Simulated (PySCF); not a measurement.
# How long does PBE0 take for C5H7NO?

C5H7NO (SMILES [H]N=CC=CC(C)=O) has 14 atoms, and is taken here as neutral and with spin multiplicity 1. An NMR calculation at the PBE0/pcSseg-1 level (154 basis functions) took 16 s in PySCF, on 1 thread of an Arm Neoverse V2. Every run below took under a minute.

Neighbour distances include: C–O 1.21 Å, C–N 1.26 Å, C–C 1.34 to 1.51 Å, N–H 1.02 Å. NMR calculations, run with PySCF 2.14.0 (with in-house routines). Settings: pcSseg-1 (154 functions); density fitting. Each one ran with 1 thread of an Arm Neoverse V2.
- BLYP (also fields on a grid): 25 s; mean C shielding 41.4 ppm, mean H shielding 25.99 ppm, HOMO–LUMO gap 2.37 eV
- PBE0 (also field gradients and a triplet excitation): 16 s; mean C shielding 49.2 ppm, mean H shielding 25.86 ppm, HOMO–LUMO gap 4.82 eV

No ratio is drawn from the two times, since the runs differ in settings.

Each time is the wall time of a single run on a host shared with other jobs, which makes it rough. The results hold for the settings shown, and need not be converged.
